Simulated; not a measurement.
Pt4Cu2 at 7 levels of theory: results, times and hardware

Pt4Cu2 has 6 atoms, and is taken here with a charge of −1 and with spin multiplicity 2. A run at the RPA@PBE/def2-TZVPD level (268 basis functions) finished in 41 s, on 4 threads of an Intel Xeon Platinum 8375C (Ice Lake), building on an earlier run.

Neighbour distances: Pt–Pt 2.69 to 2.71 Å, Pt–Cu 2.57 Å. Single points, run with an electronic-structure code. Settings: def2-TZVPD (268 functions); unrestricted; no search from other starts; core potential; started from an earlier run. Each run used 4 threads of an Intel Xeon Platinum 8375C (Ice Lake).

Method     Energy (hartree)  Correlation energy (hartree)  Wall time  Notes
PBE-D4     −3758.40271       –                             27 s       also forces
r²SCAN-D4  −3758.85321       –                             49 s
HF         −3751.60367       –                             2.9 min
LC-ωPBE    −3758.17649       –                             76 s
PBE0-D4    −3758.11683       –                             43 s
MP2        −3754.36272       −2.75905                      3.4 min    18 frozen orbitals
RPA@PBE    −3754.85361       −3.53102                      41 s       18 frozen orbitals

No ratio to PBE-D4 is drawn for the higher levels, since the runs differ in settings. ⟨S²⟩ of the unrestricted determinant reaches 2.27, against 0.75 for a pure spin state.

The RPA@PBE run was launched with:
    dft run in.yaml --threads 4 --pin off --events-out ev --progress --plain --max-ram 4787MiB

Each time is the wall time of a single run on a host shared with other jobs, which makes it rough. The times of the program are those of a development build of December 2026. The results hold for the settings shown, and need not be converged.
